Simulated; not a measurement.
What r²SCAN and CCSD(T) cost for C3H9ISn

C3H9ISn (SMILES C[CH2][SnH]([CH3])[I]) has 14 atoms, and is taken here as neutral and with spin multiplicity 1. A run at the CCSD(T)/def2-SVP level (139 basis functions) took 76 s, on 2 threads of an Arm Neoverse V1. Every run below took under five minutes.

Neighbour distances include: Sn–I 2.72 Å, Sn–C 2.15 to 2.16 Å, C–C 1.52 Å, Sn–H 1.72 Å. Single points, computed with an electronic-structure code. Settings: core potential. Hardware for each run: 2 threads of an Arm Neoverse V1.

Method   Basis                       Energy (hartree)  Correlation energy (hartree)  HOMO–LUMO gap (eV)  Dipole (D)  Wall time  Notes
PBE0     def2-SVPD (199 functions)   −631.56155        –                             6.24                3.21        13 s       also forces
MP2      def2-TZVPP (319 functions)  −630.31042        −1.36412                      –                   –           24 s       11 frozen orbitals
CCSD(T)  def2-SVP (139 functions)    −629.55171        −0.75600                      –                   –           76 s       11 frozen orbitals

No ratio to PBE0/def2-SVPD is drawn for MP2/def2-TZVPP or CCSD(T)/def2-SVP, since the runs differ in settings.

Another geometry was used too. Neighbour distances include: Sn–I 2.68 Å, Sn–C 2.19 to 2.21 Å, C–C 1.51 Å, Sn–H 1.72 Å. Single point, computed with an electronic-structure code. Settings: def2-SVP (139 functions); no search from other starts; core potential. r²SCAN-D4 took 4.5 s on 2 threads of an Arm Neoverse V1. Result: energy −631.79759 hartree.

The CCSD(T)/def2-SVP run was launched with:
    dft run input.yaml --threads 2 --pin off --max-ram 4350MiB --events-out events.jsonl --progress --plain --runs-dir runs

Times are wall-clock times, each measured once on a shared host, where other jobs can slow it. The program was a development build of December 2026, and later builds may differ in speed. Unless noted, its times include a search for a lower state from other starts. Results belong to these settings; their convergence is not shown here.
